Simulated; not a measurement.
# CuH8O4: results and run times by method

CuH8O4 has 13 atoms, and is taken here with a charge of +2 and with spin multiplicity 2. A run at the CCSD(T)/def2-SVP level (127 basis functions) finished in 25 s, on 4 threads of an Intel Xeon 6975P-C (Granite Rapids), building on an earlier run. Every run below took under a minute.

Neighbour distances: Cu–O 1.96 Å, O–H 0.98 Å. Single points, computed with an electronic-structure code. Settings: unrestricted; no search from other starts. Each run used 4 threads of an Intel Xeon 6975P-C (Granite Rapids).

| Method | Basis | Energy (hartree) | Correlation energy (hartree) | Wall time | Notes |
| --- | --- | --- | --- | --- | --- |
| PBE-D4 | def2-TZVP (217 functions) | −1945.20643 | – | 2.0 s | started from an earlier run |
| r²SCAN-D4 | def2-TZVP (217 functions) | −1945.62561 | – | 3.9 s | started from an earlier run |
| HF | STO-3G (46 functions) | −1920.12543 | – | 0.55 s |  |
| HSE06-D4 | def2-TZVP (217 functions) | −1945.20369 | – | 4.3 s | started from an earlier run |
| PBE0-D4 | def2-TZVP (217 functions) | −1945.22079 | – | 4.4 s | started from an earlier run |
| r²SCAN0-D4 | def2-TZVP (217 functions) | −1945.53892 | – | 7.5 s | started from an earlier run |
| MP2 | def2-TZVP (217 functions) | −1944.02642 | −1.31778 | 3.6 s | 13 frozen orbitals; started from an earlier run |
| RPA@PBE | def2-TZVP (217 functions) | −1944.58311 | −2.00550 | 4.9 s | 13 frozen orbitals; started from an earlier run |
| CCSD(T) | def2-SVP (127 functions) | −1943.17975 | −1.06456 | 25 s | 13 frozen orbitals; started from an earlier run |

No ratio to PBE-D4/def2-TZVP is drawn for the higher levels, because of different settings or a start from an earlier run. ⟨S²⟩ of the unrestricted determinant reaches 1.77, against 0.75 for a pure spin state.

The CCSD(T)/def2-SVP run was launched with `dft run in.yaml --threads 4 --pin off --events-out ev --progress --plain --max-ram 8704MiB`.

Times are wall-clock times, each measured once on a host shared with other jobs, which makes it rough. The program was a development build of December 2026, and later builds may differ in speed. The results hold for the settings shown, and need not be converged.
